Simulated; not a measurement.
# CH5AlMgSn: results and run times by method

CH5AlMgSn has 9 atoms, and is taken here as neutral and with spin multiplicity 1. A run at the r²SCAN-D4/def2-SVP level (101 basis functions) needed 2.8 s, on 2 threads of an Arm Neoverse V1. Every run below took under ten seconds.

Neighbour distances include: Mg–Sn 2.92 Å, Sn–C 2.15 Å, Mg–Al 2.94 Å, Al–C 1.94 Å. Single points, computed with an electronic-structure code. Hardware for each run: 2 threads of an Arm Neoverse V1.
- r²SCAN-D4 (def2-SVP, 101 functions; no search from other starts; core potential): 2.8 s; energy −697.66705 hartree
- HF (STO-3G, 55 functions): 0.46 s; energy −6439.63015 hartree

No ratio is drawn from the two times, since the runs differ in settings.

The r²SCAN-D4/def2-SVP run was launched with `dft run input.yaml --threads 2 --pin off --max-ram 4350MiB --events-out events.jsonl --progress --plain --runs-dir runs`.

Times are wall-clock times, each measured once on a host shared with other jobs, which makes it rough. The times of the program are those of a development build of December 2026. Unless noted, its times include a search for a lower state from other starts. Results belong to these settings; their convergence is not shown here.
